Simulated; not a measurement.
# Timings for SnH3SO: PBE, CCSD(T) and more

SnH3SO has 6 atoms, and is taken here with a charge of −1 and with spin multiplicity 1. A run at the CCSD(T)/def2-TZVPPD level (198 basis functions) took 40 s, on 2 threads of an Arm Neoverse V1. Every run below took under a minute.

Neighbour distances: Sn–S 2.42 Å, S–O 1.55 Å, Sn–H 1.74 to 1.75 Å. Single points, computed with an electronic-structure code. Settings: def2-TZVPPD (198 functions); core potential. Hardware for each run: 2 threads of an Arm Neoverse V1.

| Method | Energy (hartree) | Correlation energy (hartree) | HOMO–LUMO gap (eV) | Wall time | Notes |
| --- | --- | --- | --- | --- | --- |
| PBE-D4 | −689.33291 | – | – | 2.7 s |  |
| r²SCAN-D4 | −689.59403 | – | – | 5.5 s |  |
| B3LYP-D4 | −689.68044 | – | – | 3.7 s |  |
| PBE0-D4 | −689.36260 | – | 3.33 | 3.6 s |  |
| ωB97M-V | −689.47125 | – | – | 13 s |  |
| CCSD(T) | −688.32867 | −0.82334 | – | 40 s | 10 frozen orbitals |

On like hardware and at like settings, r²SCAN-D4 took about 2.1 times as long as PBE-D4, ωB97M-V about 4.9 times and CCSD(T) about 15 times.

The CCSD(T) run was launched with `dft run in.yaml --threads 2 --pin off --events-out ev --progress --plain --max-ram 4352MiB`.

Each time is the wall time of a single run on a shared host, where other jobs can slow it. The times of the program are those of a development build of December 2026. Unless noted, its times include a search for a lower state from other starts. The results hold for the settings shown, and need not be converged.
